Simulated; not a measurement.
# Timings for GaGePH6: HF and r²SCAN

GaGePH6 has 9 atoms, and is taken here as neutral and with spin multiplicity 1. A run at the r²SCAN-D4/def2-SVP level (112 basis functions) finished in 2.6 s, on 2 threads of an Arm Neoverse V2. Every run below took under ten seconds.

Neighbour distances: Ge–P 2.37 Å, Ga–P 2.71 Å, Ge–H 1.73 Å, P–H 1.38 Å. No bond of normal length joins GaGePH4, H and H, which come within 0.81 Å. Single points, run with an electronic-structure code. Each one ran with 2 threads of an Arm Neoverse V2.

| Method | Basis | Energy (hartree) | HOMO–LUMO gap (eV) | Wall time | Notes |
| --- | --- | --- | --- | --- | --- |
| r²SCAN-D4 | def2-SVP (112 functions) | −4346.10708 | 2.90 | 2.6 s | no search from other starts |
| HF | STO-3G (51 functions) | −4292.82915 | – | 1.9 s |  |

No cost ratio is given, since the runs differ in settings.

The r²SCAN-D4/def2-SVP run was launched with `dft run input.yaml --threads 2 --pin off --max-ram 4350MiB --events-out events.jsonl --progress --plain --runs-dir runs`.

Each time is the wall time of a single run on a shared host, where other jobs can slow it. The times of the program are those of a development build of December 2026. Unless noted, its times include a search for a lower state from other starts. Results belong to these settings; their convergence is not shown here.
